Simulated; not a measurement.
# Timings for In62GaP64: r²SCAN and HSE06

The system is a supercell of composition In62GaP64 with a charge of −3 per cell. A run at the HSE06 level (127 atoms, 1×1×1 shifted k mesh) took 92 s, on one NVIDIA H100 GPU and 4 threads of an AMD EPYC 7R13 (Zen 3). Every run below took under five minutes.

Cell: 127 atoms, edges of 16.711 Å, angles of 60°, 25.98 Å³ per atom. Single points with forces, run with an electronic-structure code. Settings: a 1×1×1 shifted k mesh; no spin polarisation. Each one ran with one NVIDIA H100 GPU and 4 threads of an AMD EPYC 7R13 (Zen 3).

| Method | Basis | Gap (eV) | Largest force (eV/Å) | Wall time |
| --- | --- | --- | --- | --- |
| r²SCAN | PAW (an earlier set), 500 eV | 1.22 | 0.282 | 10 s |
| HSE06 | PAW (an earlier set), 420 eV | – | 0.338 | 92 s |

No cost ratio is given, since the runs differ in settings. At one k point in this cell, the results of HSE06 may be off.

Each time is the wall time of a single run on a host shared with other jobs, which makes it rough. Other jobs may have used the GPU too. The times of the program are those of a development build of December 2026. Gaps lie between the cell's highest filled and lowest empty level on the k mesh. Results belong to these settings; their convergence is not shown here.
